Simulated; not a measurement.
# The cost of calculations on C4MoN4S

C4MoN4S has 10 atoms, and is taken here as neutral and with spin multiplicity 1. A run at the PBE0-D4/def2-TZVPD level (382 basis functions) needed 12 s, on 4 threads of an Arm Neoverse V2. Every run below took under a minute.

Neighbour distances: Mo–S 2.10 Å, Mo–C 2.10 Å, C–N 1.17 Å. Single points, run with an electronic-structure code. Settings: core potential. Each one ran with 4 threads of an Arm Neoverse V2.
- PBE-D4 (def2-TZVPD, 382 functions; no search from other starts; started from an earlier run): 6.5 s; energy −837.38539 hartree, HOMO–LUMO gap 1.37 eV
- B3LYP-D4 (def2-TZVP, 325 functions; also forces): 29 s; energy −837.96937 hartree, dipole 4.51 D
- CAM-B3LYP-D4 (def2-TZVPD, 382 functions; no search from other starts; started from an earlier run): 15 s; energy −837.68071 hartree, HOMO–LUMO gap 5.35 eV
- PBE0-D4 (def2-TZVPD, 382 functions; no search from other starts): 12 s; energy −837.31360 hartree, HOMO–LUMO gap 3.13 eV

No ratio to PBE-D4/def2-TZVPD is drawn for B3LYP-D4/def2-TZVP, CAM-B3LYP-D4/def2-TZVPD or PBE0-D4/def2-TZVPD, because of different settings or a start from an earlier run.

The starting geometry is the same as above. Geometry optimisation, computed with an electronic-structure code. Settings: def2-SVP (161 functions); no search from other starts; core potential. r²SCAN-D4 took 13 s on 4 threads of an Arm Neoverse V2. Result: energy −837.13854 hartree, HOMO–LUMO gap 1.68 eV, dipole 3.55 D.

The PBE0-D4/def2-TZVPD run was launched with `dft run in.yaml --threads 4 --pin off --events-out ev --progress --plain --max-ram 6963MiB`.

Each time is the wall time of a single run on a host shared with other jobs, which makes it rough. The times of the program are those of a development build of December 2026. Unless noted, its times include a search for a lower state from other starts. The results hold for the settings shown, and need not be converged.
